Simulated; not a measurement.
# CH2AlFSi at 5 levels of theory: results, times and hardware

CH2AlFSi (SMILES FC#[Si][AlH2]) has 6 atoms, and is taken here as neutral and with spin multiplicity 1. A run at the CCSD(T)/def2-TZVPP level (174 basis functions) took 2.3 min, on 2 threads of an AMD EPYC 7B13 (Zen 3). Every run below took under five minutes.

Neighbour distances: Al–Si 2.47 Å, Si–C 1.65 Å, C–F 1.27 Å, Al–H 1.56 to 1.69 Å. The geometry need not be a minimum. Single points with forces, computed with an electronic-structure code. Settings: def2-TZVPP (174 functions). Each run used 2 threads of an AMD EPYC 7B13 (Zen 3).

| Method | Energy (hartree) | Correlation energy (hartree) | HOMO–LUMO gap (eV) | Dipole (D) | Wall time | Notes |
| --- | --- | --- | --- | --- | --- | --- |
| PBE-D4 | −670.56827 | – | – | 1.64 | 1.7 s |  |
| r²SCAN-D4 | −670.86687 | – | – | 1.77 | 2.9 s |  |
| PBE0-D4 | −670.60300 | – | 3.27 | 2.15 | 2.4 s |  |
| ωB97M-V | −670.89770 | – | – | 2.49 | 7.0 s |  |
| CCSD(T) | −669.86648 | −0.66142 | – | – | 2.3 min | 12 frozen orbitals |

At the same numerical settings on the same kind of machine, r²SCAN-D4 took about 1.7 times as long as PBE-D4, ωB97M-V about 4.1 times and CCSD(T) about 79 times.

The CCSD(T) run was launched with `dft run in.yaml --threads 2 --pin off --events-out ev --progress --plain --max-ram 3481MiB`.

Times are wall-clock times, each measured once on a shared host, where other jobs can slow it. The times of the program are those of a development build of December 2026. Unless noted, its times include a search for a lower state from other starts. Results belong to these settings; their convergence is not shown here.
